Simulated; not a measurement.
# CH3NSi2 at 2 levels of theory: results, times and hardware

CH3NSi2 has 7 atoms, and is taken here as neutral and with spin multiplicity 1. A run at the r²SCAN-D4/def2-SVP level (79 basis functions) took 2.0 s, on 1 thread of an Intel Xeon at 2.7 GHz. Every run below took under ten seconds.

Neighbour distances include: Si–Si 2.41 Å, Si–N 1.71 to 1.72 Å, Si–C 1.83 Å, Si–H 1.45 Å. Single points, run with an electronic-structure code. Each one ran with 1 thread of an Intel Xeon at 2.7 GHz.

| Method | Basis | Energy (hartree) | HOMO–LUMO gap (eV) | Wall time | Notes |
| --- | --- | --- | --- | --- | --- |
| r²SCAN-D4 | def2-SVP (79 functions) | −673.17554 | 1.38 | 2.0 s | no search from other starts |
| HF | STO-3G (31 functions) | −663.86093 | – | 0.24 s |  |

No ratio is drawn from the two times, since the runs differ in settings.

The r²SCAN-D4/def2-SVP run was launched with `dft run input.yaml --threads 1 --pin off --max-ram 2610MiB --events-out events.jsonl --progress --plain --runs-dir runs`.

Times are wall-clock times, each measured once on a host shared with other jobs, which makes it rough. The program was a development build of December 2026, and later builds may differ in speed. Unless noted, its times include a search for a lower state from other starts. The results hold for the settings shown, and need not be converged.
